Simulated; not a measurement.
# How long does HSE06 take for W24S47?

The system is a supercell of composition W24S47. A run at the HSE06 level (71 atoms, 1×1×1 shifted k mesh) finished in 49 s, on one NVIDIA H100 GPU and 4 threads of an AMD EPYC 7R13 (Zen 3). Every run below took under a minute.

Cell: 71 atoms, edges of 10.833, 10.833 and 12.165 Å, angles of 90°, 90° and 120°, 17.41 Å³ per atom. Single points with forces, run with an electronic-structure code. Settings: a 1×1×1 shifted k mesh; no spin polarisation. Hardware for each run: one NVIDIA H100 GPU and 4 threads of an AMD EPYC 7R13 (Zen 3).

| Method | Basis | Gap (eV) | Largest force (eV/Å) | Wall time |
| --- | --- | --- | --- | --- |
| r²SCAN | PAW (an earlier set), 500 eV | 1.45 | 0.285 | 9.4 s |
| HSE06 | PAW (an earlier set), 420 eV | 1.92 | 0.532 | 49 s |

No ratio is drawn from the two times, since the runs differ in settings.

Each time is the wall time of a single run on a shared host, where other jobs can slow it. Other jobs may have used the GPU too. The program was a development build of December 2026, and later builds may differ in speed. Gaps lie between the cell's highest filled and lowest empty level on the k mesh. Results belong to these settings; their convergence is not shown here.
